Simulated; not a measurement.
# What LDA and r²SCAN cost for WRu34

The system is a supercell of composition WRu34. A run at the r²SCAN level (35 atoms, 2×2×2 k mesh) needed 5.0 s, on one NVIDIA H100 GPU and 2 threads of an AMD EPYC 7R13 (Zen 3). Every run below took under ten seconds.

Cell: 35 atoms, edges of 8.168, 8.168 and 8.574 Å, angles of 90°, 90° and 120°, 14.15 Å³ per atom. Single points with forces, run with an electronic-structure code. Settings: a 2×2×2 k mesh; no spin polarisation. Hardware for each run: one NVIDIA H100 GPU and 2 threads of an AMD EPYC 7R13 (Zen 3).

| Method | Basis | Gap (eV) | Largest force (eV/Å) | Wall time |
| --- | --- | --- | --- | --- |
| LDA | PAW (an earlier set), 420 eV | none | 0.229 | 2.7 s |
| PBEsol | PAW (an earlier set), 420 eV | none | 0.149 | 3.1 s |
| r²SCAN | PAW (an earlier set), 500 eV | none | 0.109 | 5.0 s |

No ratio to LDA is drawn for r²SCAN, since the runs differ in settings.

Times are wall-clock times, each measured once on a host shared with other jobs, which makes it rough. Other jobs may have used the GPU too. The program was a development build of December 2026, and later builds may differ in speed. Results belong to these settings; their convergence is not shown here.
